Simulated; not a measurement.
C3H6 at 4 levels of theory: results, times and hardware

C3H6 (SMILES [CH2]C[CH2-]) has 9 atoms, and is taken here with a charge of −1 and with spin multiplicity 2. A run at the CCSD(T)/def2-SVPD level (108 basis functions) took 24 s, on 2 threads of an Arm Neoverse V1.

Neighbour distances: C–C 1.51 Å, C–H 1.10 to 1.11 Å. Single points, run with an electronic-structure code. Settings: unrestricted. Hardware for each run: 2 threads of an Arm Neoverse V1.

Method   Basis                        Energy (hartree)  Correlation energy (hartree)  Wall time  Notes
PBE0     def2-TZVPD (165 functions)   −117.70307        –                             3.9 s      also forces
MP2      def2-TZVPPD (213 functions)  −117.52522        −0.53858                      25 s       3 frozen orbitals
CCSD(T)  def2-SVPD (108 functions)    −117.38057        −0.52214                      24 s       3 frozen orbitals

No ratio to PBE0/def2-TZVPD is drawn for MP2/def2-TZVPPD or CCSD(T)/def2-SVPD, since the runs differ in settings. The highest filled level lies above zero in at least one run, where the extra charge is then held only by the finite basis.

Another geometry was used too. Neighbour distances: C–C 1.51 Å, C–H 1.10 Å. Single point, computed with an electronic-structure code. Settings: def2-SVPD (108 functions); unrestricted; no search from other starts. r²SCAN-D4 took 2.4 s on 2 threads of an Arm Neoverse V1. Result: energy −117.65259 hartree.

The CCSD(T)/def2-SVPD run was launched with:
    dft run input.yaml --threads 2 --pin off --max-ram 4350MiB --events-out events.jsonl --progress --plain --runs-dir runs

Times are wall-clock times, each measured once on a shared host, where other jobs can slow it. The times of the program are those of a development build of December 2026. Unless noted, its times include a search for a lower state from other starts. Results belong to these settings; their convergence is not shown here.
